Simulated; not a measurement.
# The cost of calculations on Si47C47O

The system is a supercell of composition Si47C47O with a charge of −1 per cell. A run at the HSE06 level (95 atoms, 1×1×1 shifted k mesh) took 7.4 min, on 8 threads of an Intel Xeon Platinum 8259CL (Cascade Lake), building on an earlier run. Every run below took under ten minutes.

Cell: 95 atoms, edges of 10.718, 10.718 and 10.129 Å, angles of 90°, 90° and 120°, 10.61 Å³ per atom. Single points with forces, computed with an electronic-structure code. Settings: a 1×1×1 shifted k mesh; spin-polarised; total moment held. Hardware for each run: 8 threads of an Intel Xeon Platinum 8259CL (Cascade Lake).

| Method | Basis | Gap (eV) | Largest force (eV/Å) | Net moment (μB) | Wall time | Notes |
| --- | --- | --- | --- | --- | --- | --- |
| PBE | PAW (an earlier set), 420 eV | 0.10 | 0.019 | 1.00 | 16 s | started from an earlier run |
| r²SCAN | PAW (an earlier set), 500 eV | 0.30 | 0.235 | 1.00 | 49 s |  |
| HSE06 | PAW (an earlier set), 420 eV | 0.76 | 0.355 | 1.00 | 7.4 min | started from an earlier run; also populations, field gradients and analysis of states |

No ratio to PBE is drawn for r²SCAN or HSE06, since the runs differ in settings. From PBE to HSE06 the gap goes from 0.10 to 0.76 eV. At one k point in this cell, the results of HSE06 may be off.

The HSE06 run was launched with `dft run input.yaml --threads 8 --pin off --max-ram 19783MiB --backend cpu --events-out ev --progress --plain --runs-dir out`.

Times are wall-clock times, each measured once on a shared host, where other jobs can slow it. The program was a development build of December 2026, and later builds may differ in speed. With spin, its times can include a search for a lower state. Gaps lie between the cell's highest filled and lowest empty level on the k mesh. The results hold for the settings shown, and need not be converged.
